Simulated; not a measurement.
# What r²SCAN0 and PBE0-DH cost for CH6InN

CH6InN (SMILES N[CH2][InH2]) has 9 atoms, and is taken here as neutral and with spin multiplicity 3, which need not be its ground state. A run at the PBE0-DH/ANO-RCC-VTZP level (212 basis functions) took 2.4 min, on 2 threads of an AMD EPYC 7R13 (Zen 3).

Neighbour distances include: In–C 2.17 Å, C–N 1.46 Å, In–H 1.73 Å, N–H 1.01 Å. Single points, computed with an electronic-structure code. Hardware for each run: 2 threads of an AMD EPYC 7R13 (Zen 3).
- r²SCAN0 (def2-SVPD, 120 functions; restricted open-shell; core potential; also forces): 14 s; energy −286.30245 hartree, dipole 5.82 D
- PBE0-DH (ANO-RCC-VTZP, 212 functions; 20 frozen orbitals; unrestricted): 2.4 min; energy −5976.64862 hartree

No ratio is drawn from the two times, since the runs differ in settings.

The PBE0-DH/ANO-RCC-VTZP run was launched with `dft run in.yaml --threads 2 --pin off --events-out ev --progress --plain --max-ram 32768MiB --backend cpu`.

Each time is the wall time of a single run on a host shared with other jobs, which makes it rough. The program was a development build of December 2026, and later builds may differ in speed. Unless noted, its times include a search for a lower state from other starts. Results belong to these settings; their convergence is not shown here.
